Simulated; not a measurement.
# Timings for C2HOSi: PBE, CCSD(T) and more

C2HOSi has 5 atoms, and is taken here as neutral and with spin multiplicity 2. A run at the CCSD(T)/def2-TZVPP level (149 basis functions) finished in 51 s, on 2 threads of an AMD EPYC 7R43 (Zen 3). Every run below took under a minute.

Neighbour distances: Si–C 1.78 Å, C–O 1.29 Å, C–C 1.23 Å, O–H 0.97 Å. Single points, run with an electronic-structure code. Settings: def2-TZVPP (149 functions); unrestricted. Each run used 2 threads of an AMD EPYC 7R43 (Zen 3).
- PBE-D4: 3.8 s; energy −441.14024 hartree
- r²SCAN-D4: 8.0 s; energy −441.34421 hartree
- B3LYP-D4: 8.0 s; energy −441.48085 hartree
- PBE0-D4: 6.5 s; energy −441.15978 hartree
- ωB97M-V: 22 s; energy −441.38825 hartree
- CCSD(T) (8 frozen orbitals): 51 s; energy −440.70392 hartree, correlation energy −0.65183 hartree

No ratio to PBE-D4 is drawn for the higher levels, because of different settings or searches for a lower state.

The CCSD(T) run was launched with `dft run in.yaml --threads 2 --pin off --events-out ev --progress --plain --max-ram 4352MiB`.

Each time is the wall time of a single run on a host shared with other jobs, which makes it rough. The times of the program are those of a development build of December 2026. Unless noted, its times include a search for a lower state from other starts. The results hold for the settings shown, and need not be converged.
